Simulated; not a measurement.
Timings for C30H22O10S5: PBE, PBE0 and more

C30H22O10S5 has 67 atoms, and is taken here with a charge of −1 and with spin multiplicity 2. A run at the PBE0-D4/def2-SVP level (760 basis functions) finished in 25 s, on one NVIDIA H100 GPU and 4 threads of an AMD EPYC 7R13 (Zen 3). Every run below took under a minute.

Neighbour distances: C–S 1.73 to 1.75 Å, C–O 1.36 to 1.43 Å, C–C 1.38 to 1.52 Å, C–H 1.09 to 1.11 Å. Single points, run with an electronic-structure code. Settings: def2-SVP (760 functions); unrestricted; no search from other starts; density fitting. Hardware for each run: one NVIDIA H100 GPU and 4 threads of an AMD EPYC 7R13 (Zen 3).

Method   Energy (hartree)  Wall time  Notes
PBE-D4   −3894.61637       16 s       started from an earlier run
HF       −3882.82819       18 s       started from an earlier run
PBE0-D4  −3894.82269       25 s

No ratio to PBE-D4 is drawn for PBE0-D4, since the runs differ in settings. The highest filled level lies above zero in at least one run, where the extra charge is then held only by the finite basis. ⟨S²⟩ of the unrestricted determinant reaches 2.23, against 0.75 for a pure spin state.

The PBE0-D4 run was launched with:
    dft run in.yaml --threads 4 --pin off --events-out ev --progress --plain --max-ram 66560MiB --backend cuda --devices 0, --max-vram 37GiB

Times are wall-clock times, each measured once on a host shared with other jobs, which makes it rough. Other jobs may have used the GPU too. The program was a development build of December 2026, and later builds may differ in speed. Results belong to these settings; their convergence is not shown here.
